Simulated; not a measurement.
# How long does CCSD(T) take for C2H16AlClSi4?

C2H16AlClSi4 has 24 atoms, and is taken here as neutral and with spin multiplicity 1. A run at the CCSD(T)/def2-TZVPP level (538 basis functions) took 47 s, on one NVIDIA H100 GPU and 4 threads of an AMD EPYC 7R13 (Zen 3). Every run below took under a minute.

Neighbour distances include: Al–Cl 2.14 Å, Si–Si 2.34 Å, Al–C 1.95 Å, Si–H 1.48 to 1.52 Å. No bond of normal length joins C2H6AlCl and Si4H10, which come within 2.01 Å. The geometry need not be a minimum. Single points, computed with an electronic-structure code.

| Method | Basis | Energy (hartree) | Correlation energy (hartree) | HOMO–LUMO gap (eV) | Wall time | Hardware | Notes |
| --- | --- | --- | --- | --- | --- | --- | --- |
| BLYP-D4 | def2-TZVPP (538 functions) | −1946.56520 | – | – | 13 s | 1 × NVIDIA H100 + 4 threads, AMD EPYC 7R13 (Zen 3) |  |
| PBE-D4 | def2-TZVPP (538 functions) | −1945.56614 | – | – | 8.1 s | 1 × NVIDIA H100 + 4 threads, AMD EPYC 7R13 (Zen 3) |  |
| B97M-V | def2-TZVPP (538 functions) | −1946.14934 | – | – | 11 s | 1 × NVIDIA H100 + 4 threads, AMD EPYC 7R13 (Zen 3) |  |
| r²SCAN-D4 | def2-TZVPP (538 functions) | −1946.39980 | – | – | 12 s | 1 × NVIDIA H100 + 4 threads, AMD EPYC 7R13 (Zen 3) |  |
| HF | STO-3G (80 functions) | −1920.30690 | – | – | 1.2 s | 4 threads, AMD EPYC 7R13 (Zen 3) |  |
| B3LYP-D4 | def2-TZVPP (538 functions) | −1946.78831 | – | – | 5.5 s | 1 × NVIDIA H100 + 4 threads, AMD EPYC 7R13 (Zen 3) |  |
| PBE0-D4 | def2-TZVPP (538 functions) | −1945.76891 | – | 6.50 | 10 s | 1 × NVIDIA H100 + 4 threads, AMD EPYC 7R13 (Zen 3) |  |
| ωB97M-V | def2-TZVPP (538 functions) | −1946.39924 | – | – | 11 s | 1 × NVIDIA H100 + 4 threads, AMD EPYC 7R13 (Zen 3) |  |
| PBE-QIDH | def2-TZVPP (538 functions) | −1945.22434 | – | – | 14 s | 1 × NVIDIA H100 + 4 threads, AMD EPYC 7R13 (Zen 3) | 32 frozen orbitals |
| MP2 | def2-QZVPP (1014 functions) | −1943.67057 | −1.24170 | – | 13 s | 1 × NVIDIA H100 + 4 threads, AMD EPYC 7R13 (Zen 3) | 32 frozen orbitals |
| RPA@PBE | def2-TZVPP (538 functions) | −1944.39799 | −2.14297 | – | 12 s | 1 × NVIDIA H100 + 4 threads, AMD EPYC 7R13 (Zen 3) | 32 frozen orbitals |
| CCSD(T) | def2-TZVPP (538 functions) | −1943.71028 | −1.34043 | – | 47 s | 1 × NVIDIA H100 + 4 threads, AMD EPYC 7R13 (Zen 3) | 32 frozen orbitals |

No ratio to PBE-D4/def2-TZVPP is drawn for the higher levels, because of different settings or a GPU on a shared host. A busy host probably lengthened several of these runs.

The CCSD(T)/def2-TZVPP run was launched with `dft run in.yaml --threads 4 --pin off --events-out ev --progress --plain --max-ram 66560MiB --backend cuda --devices 0, --max-vram 37GiB`.

Each time is the wall time of a single run on a host shared with other jobs, which makes it rough. Other jobs may have used the GPU too. The times of the program are those of a development build of December 2026. Unless noted, its times include a search for a lower state from other starts. The results hold for the settings shown, and need not be converged.
